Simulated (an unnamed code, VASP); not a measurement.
# How long does HSE06 take for GeSi5?

The system is a crystal of composition GeSi5. A run at the HSE06 level (6 atoms, 6×6×2 k mesh) needed 2.2 min in the unnamed code, on 4 threads of an Arm Neoverse N1.

Cell: 6 atoms, space group P3m1, edges of 3.873, 3.873 and 9.485 Å, angles of 90°, 90° and 120°, 20.54 Å³ per atom. Single points with forces and stress, run with the unnamed code. Settings: no spin polarisation. Each run used 4 threads of an Arm Neoverse N1.

| Method | Basis | k mesh | Gap (eV) | Pressure (GPa) | Largest force (eV/Å) | Wall time | Notes |
| --- | --- | --- | --- | --- | --- | --- | --- |
| PBE | PAW, 420 eV | 6×6×2 | 0.65 | 1.7 | 0.080 | 2.1 s |  |
| r²SCAN | PAW, 500 eV | 12×12×4 | 0.77 | 0.0 | 0.001 | 24 s | also bands on a path |
| HSE06 | PAW, 420 eV | 6×6×2 | 1.21 | 0.0 | 0.033 | 2.2 min | also bands on a path |
| PBE0 | PAW, 420 eV | 6×6×2 | 1.85 | −0.2 | 0.028 | 2.2 min | also bands on a path |

No ratio to PBE is drawn for r²SCAN, HSE06 or PBE0, since the runs differ in settings. From PBE to HSE06 the gap goes from 0.65 to 1.21 eV.

Starting cell: 6 atoms, space group P3m1, edges of 3.898, 3.898 and 9.546 Å, angles of 90°, 90° and 120°, 20.93 Å³ per atom. Relaxation of cell and atoms, computed with VASP 6.6.1. Settings: plane waves to 600 eV with PAW (Ge_d, Si); a 12×12×4 k mesh; no spin polarisation; r²SCAN. Result: relaxed volume 20.49 Å³/atom, gap 0.77 eV.

The HSE06 run was launched with `dft run input.yaml --threads 4 --pin off --max-ram 6451MiB --backend cpu --events-out ev --progress --plain --runs-dir out`.

Each time is the wall time of a single run on a host shared with other jobs, which makes it rough. The unnamed code was a development build of December 2026, and later builds may differ in speed. Gaps are read on the k mesh, which can miss the band edges. The results hold for the settings shown, and need not be converged.
